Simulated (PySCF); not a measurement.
C5H7BF2 at 2 levels of theory: results, times and hardware

C5H7BF2 (SMILES C=C(C)C=CB(F)F) has 15 atoms, and is taken here as neutral and with spin multiplicity 1. An NMR calculation at the PBE0/pcSseg-1 level (171 basis functions) finished in 17 s in PySCF, on 1 thread of an Arm Neoverse V2. Every run below took under a minute.

Neighbour distances: B–F 1.32 to 1.33 Å, C–C 1.34 to 1.50 Å, B–C 1.55 Å, C–H 1.08 to 1.09 Å. NMR calculations, computed with PySCF 2.14.0 (with in-house routines). Settings: density fitting. Hardware for each run: 1 thread of an Arm Neoverse V2.

Method  Basis                     Mean C shielding (ppm)  Mean H shielding (ppm)  HOMO–LUMO gap (eV)  Wall time  Notes
BP86    pcseg-1 (147 functions)   76.3                    27.46                   3.52                19 s
PBE0    pcSseg-1 (171 functions)  67.9                    27.33                   5.35                17 s       also field gradients

No ratio is drawn from the two times, since the runs differ in settings.

Times are wall-clock times, each measured once on a host shared with other jobs, which makes it rough. The results hold for the settings shown, and need not be converged.
